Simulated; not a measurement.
# How long does r²SCANh take for AlSiH4SeBr?

AlSiH4SeBr has 8 atoms, and is taken here as neutral and with spin multiplicity 3, which need not be its ground state. A run at the r²SCANh-D3(BJ)/def2-TZVPP level (236 basis functions) took 22 s, on 4 threads of an Arm Neoverse V2. Every run below took under a minute.

Neighbour distances include: Si–Br 2.31 Å, Al–Br 2.63 Å, Si–Se 2.21 Å, Al–Se 2.42 Å. Single point with forces, run with an electronic-structure code. Settings: cc-pVDZ (110 functions); unrestricted. revPBE0-D3(BJ) took 26 s on 4 threads of an Arm Neoverse V2. Result: energy −5509.49283 hartree, dipole 1.63 D.

Another geometry was used too. Neighbour distances include: Si–Br 2.23 Å, Al–Br 2.59 Å, Si–Se 2.21 Å, Al–Se 2.46 Å. The geometry need not be a minimum. Single point with forces, computed with an electronic-structure code. Settings: def2-TZVPP (236 functions); unrestricted; no search from other starts. r²SCANh-D3(BJ) took 22 s on 4 threads of an Arm Neoverse V2. Result: energy −5509.90921 hartree, dipole 1.54 D.

The r²SCANh-D3(BJ)/def2-TZVPP run was launched with `dft run in.yaml --threads 4 --pin off --events-out ev --progress --plain --max-ram 10444MiB`.

Times are wall-clock times, each measured once on a host shared with other jobs, which makes it rough. The program was a development build of December 2026, and later builds may differ in speed. Unless noted, its times include a search for a lower state from other starts. Results belong to these settings; their convergence is not shown here.
